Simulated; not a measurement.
# Si15C16 at 4 levels of theory: results, times and hardware

The system is a supercell of composition Si15C16. A run at the HSE06 level (31 atoms, 1×1×1 shifted k mesh) finished in 16 s, on one NVIDIA H100 GPU and 2 threads of an AMD EPYC 7R13 (Zen 3), building on an earlier run. Every run below took under a minute.

Cell: 31 atoms, edges of 7.586 Å, angles of 109.5°, 10.84 Å³ per atom. Single points with forces, computed with an electronic-structure code. Settings: a 1×1×1 shifted k mesh; spin-polarised; total moment held. Each run used one NVIDIA H100 GPU and 2 threads of an AMD EPYC 7R13 (Zen 3).
- LDA (plane waves to 420 eV with PAW (an earlier set)): 1.7 s; gap 0.08 eV, largest force 0.209 eV/Å, net moment 2.00 μB
- PBE (plane waves to 550 eV with PAW (an earlier set)): 2.0 s; gap 0.36 eV, largest force 0.001 eV/Å, net moment 2.00 μB
- r²SCAN (plane waves to 500 eV with PAW (an earlier set)): 1.9 s; gap 0.89 eV, largest force 0.155 eV/Å, net moment 2.00 μB
- HSE06 (plane waves to 420 eV with PAW (an earlier set); started from an earlier run; also populations, field gradients and analysis of states): 16 s; largest force 0.218 eV/Å

No ratio to PBE is drawn for r²SCAN or HSE06, since the runs differ in settings. At one k point in this cell, the results of HSE06 may be off.

Each time is the wall time of a single run on a host shared with other jobs, which makes it rough. Other jobs may have used the GPU too. The program was a development build of December 2026, and later builds may differ in speed. With spin, its times can include a search for a lower state. Gaps lie between the cell's highest filled and lowest empty level on the k mesh. The 1×1×1 mesh is coarse, and a denser one would cost more. The results hold for the settings shown, and need not be converged.
